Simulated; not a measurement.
# C10H6F12FeO6 at 3 levels of theory: results, times and hardware

C10H6F12FeO6 has 35 atoms, and is taken here with a charge of +1 and with spin multiplicity 4, which need not be its ground state. A run at the PBE0-D4/def2-TZVP level (949 basis functions) needed 24 s, on one NVIDIA H100 GPU and 2 threads of an AMD EPYC 7R13 (Zen 3). Every run below took under a minute.

Neighbour distances include: Fe–O 1.97 to 2.33 Å, C–F 1.35 Å, C–O 1.27 to 1.28 Å, C–C 1.40 to 1.54 Å. Single points, computed with an electronic-structure code. Settings: def2-TZVP (949 functions); unrestricted; no search from other starts; density fitting. Each one ran with one NVIDIA H100 GPU and 2 threads of an AMD EPYC 7R13 (Zen 3).

| Method | Energy (hartree) | Wall time | Notes |
| --- | --- | --- | --- |
| PBE-D4 | −3296.39819 | 11 s | started from an earlier run |
| r²SCAN-D4 | −3297.72112 | 16 s | started from an earlier run |
| PBE0-D4 | −3296.33968 | 24 s |  |

No ratio to PBE-D4 is drawn for r²SCAN-D4 or PBE0-D4, because of different settings or a start from an earlier run. ⟨S²⟩ of the unrestricted determinant reaches 4.08, against 3.75 for a pure spin state.

The PBE0-D4 run was launched with `dft run in.yaml --threads 2 --pin off --events-out ev --progress --plain --max-ram 22528MiB --backend cuda --devices 0, --max-vram 18GiB`.

Times are wall-clock times, each measured once on a host shared with other jobs, which makes it rough. Other jobs may have used the GPU too. The program was a development build of December 2026, and later builds may differ in speed. Results belong to these settings; their convergence is not shown here.
